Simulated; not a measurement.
# CH4FNbO2 at 2 levels of theory: results, times and hardware

CH4FNbO2 (SMILES [CH3][Nb](=[O])([OH])[F]) has 9 atoms, and is taken here as neutral and with spin multiplicity 3, which need not be its ground state. A run at the B3LYP/def2-mTZVP level (131 basis functions) finished in 4.9 s, on 4 threads of an Intel Xeon at 2.6 GHz. Every run below took under a minute.

Neighbour distances include: Nb–F 1.87 Å, Nb–O 1.69 to 1.89 Å, Nb–C 2.15 Å, O–H 0.96 Å. Single points, run with an electronic-structure code. Settings: unrestricted. Each run used 4 threads of an Intel Xeon at 2.6 GHz.

| Method | Basis | Energy (hartree) | Dipole (D) | Wall time | Notes |
| --- | --- | --- | --- | --- | --- |
| B3LYP | def2-mTZVP (131 functions) | −347.92915 | – | 4.9 s | core potential |
| CAM-B3LYP | ANO-RCC-VTZP (244 functions) | −4110.70542 | 5.37 | 44 s | also forces |

No ratio is drawn from the two times, since the runs differ in settings.

The B3LYP/def2-mTZVP run was launched with `dft run in.yaml --threads 4 --pin off --events-out ev --progress --plain --max-ram 10444MiB`.

Each time is the wall time of a single run on a shared host, where other jobs can slow it. The times of the program are those of a development build of December 2026. Unless noted, its times include a search for a lower state from other starts. The results hold for the settings shown, and need not be converged.
